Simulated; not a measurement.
GaB2N3 at 4 levels of theory: results, times and hardware

The system is a crystal of composition GaB2N3. A run at the HSE06 level (6 atoms, 8×8×8 k mesh) finished in 2.4 min, on 4 threads of an Arm Neoverse V2. Every run below took under five minutes.

Cell: 6 atoms, space group I-4m2, edges of 6.364 Å, angles of 155.3°, 155.3° and 35.2°, 7.49 Å³ per atom. Single points with forces, stress and bands on a path, computed with an electronic-structure code. Settings: no spin polarisation. Hardware for each run: 4 threads of an Arm Neoverse V2.

Method  Basis        k mesh    Gap (eV)  Pressure (GPa)  Largest force (eV/Å)  Wall time  Notes
PBE     PAW, 420 eV  12×12×12  3.18      5.5             0.353                 5.1 s
r²SCAN  PAW, 500 eV  12×12×12  3.64      0.0             0.001                 8.9 s
HSE06   PAW, 420 eV  8×8×8     4.40      −2.5            0.068                 2.4 min
PBE0    PAW, 420 eV  8×8×8     5.15      −2.5            0.071                 2.6 min    also fields on a grid

No ratio to PBE is drawn for r²SCAN, HSE06 or PBE0, since the runs differ in settings.

Starting cell: 6 atoms, space group I-4m2, edges of 6.411 Å, angles of 155.4°, 155.4° and 35.1°, 7.63 Å³ per atom. Relaxation of cell and atoms, computed with an electronic-structure code. Further output: fields on a grid. Settings: plane waves to 500 eV with PAW; a 12×12×12 k mesh; no spin polarisation. r²SCAN took 47 s on 4 threads of an Arm Neoverse V2. Result: relaxed volume 7.49 Å³/atom, gap 3.64 eV.

The HSE06 run was launched with:
    dft run input.yaml --threads 4 --pin off --max-ram 6451MiB --backend cpu --events-out ev --progress --plain --runs-dir out

Times are wall-clock times, each measured once on a host shared with other jobs, which makes it rough. The program was a development build of December 2026, and later builds may differ in speed. Gaps are read on the k mesh, which can miss the band edges. The results hold for the settings shown, and need not be converged.
